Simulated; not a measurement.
# What PBE and CCSD(T) cost for BSiH3SO

BSiH3SO has 7 atoms, and is taken here with a charge of +1 and with spin multiplicity 2. A run at the CCSD(T)/def2-TZVPP level (188 basis functions) finished in 2.5 min, on 2 threads of an Intel Xeon 6975P-C (Granite Rapids). Every run below took under five minutes.

Neighbour distances include: Si–S 2.13 Å, Si–O 1.68 Å, B–S 1.85 Å, B–Si 2.25 Å. Single points, run with an electronic-structure code. Settings: unrestricted. Hardware for each run: 2 threads of an Intel Xeon 6975P-C (Granite Rapids).

| Method | Basis | Energy (hartree) | Correlation energy (hartree) | Wall time | Notes |
| --- | --- | --- | --- | --- | --- |
| PBE-D4 | def2-TZVPP (188 functions) | −788.93651 | – | 5.5 s |  |
| r²SCAN-D4 | def2-TZVPP (188 functions) | −789.27005 | – | 7.5 s |  |
| B3LYP-D4 | def2-TZVPP (188 functions) | −789.42288 | – | 5.5 s |  |
| PBE0-D4 | def2-TZVPP (188 functions) | −789.00061 | – | 5.0 s |  |
| ωB97M-V | def2-TZVPP (188 functions) | −789.29751 | – | 11 s |  |
| B2PLYP | def2-TZVPP (188 functions) | −789.05391 | – | 7.0 s | 12 frozen orbitals |
| MP2 | def2-QZVPP (344 functions) | −788.26146 | −0.62149 | 26 s | 12 frozen orbitals |
| CCSD(T) | def2-TZVPP (188 functions) | −788.25636 | −0.64172 | 2.5 min | 12 frozen orbitals |

No ratio to PBE-D4/def2-TZVPP is drawn for the higher levels, because of different settings or searches for a lower state.

The CCSD(T)/def2-TZVPP run was launched with `dft run in.yaml --threads 2 --pin off --events-out ev --progress --plain --max-ram 4352MiB`.

Each time is the wall time of a single run on a host shared with other jobs, which makes it rough. The times of the program are those of a development build of December 2026. Unless noted, its times include a search for a lower state from other starts. Results belong to these settings; their convergence is not shown here.
